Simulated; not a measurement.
# The cost of calculations on AlH3SeO

AlH3SeO has 6 atoms, and is taken here as neutral and with spin multiplicity 1. A run at the CCSD(T)/def2-TZVPP level (163 basis functions) finished in 40 s, on 2 threads of an Arm Neoverse V1. Every run below took under a minute.

Neighbour distances include: Al–Se 2.31 Å, Al–O 1.69 Å, Se–H 1.47 Å, Al–H 1.58 Å. Single points, computed with an electronic-structure code. Settings: def2-TZVPP (163 functions). Each run used 2 threads of an Arm Neoverse V1.
- PBE-D4: 1.7 s; energy −2720.57098 hartree
- r²SCAN-D4: 4.8 s; energy −2721.07685 hartree
- B3LYP-D4: 3.0 s; energy −2721.21917 hartree
- PBE0-D4: 2.7 s; energy −2720.67211 hartree, HOMO–LUMO gap 6.60 eV
- ωB97M-V: 9.0 s; energy −2720.97235 hartree
- CCSD(T) (15 frozen orbitals): 40 s; energy −2719.15366 hartree, correlation energy −0.63551 hartree

On like hardware and at like settings, r²SCAN-D4 took about 2.8 times as long as PBE-D4, ωB97M-V about 5.3 times and CCSD(T) about 23 times.

The CCSD(T) run was launched with `dft run in.yaml --threads 2 --pin off --events-out ev --progress --plain --max-ram 4352MiB`.

Each time is the wall time of a single run on a shared host, where other jobs can slow it. The times of the program are those of a development build of December 2026. Unless noted, its times include a search for a lower state from other starts. Results belong to these settings; their convergence is not shown here.
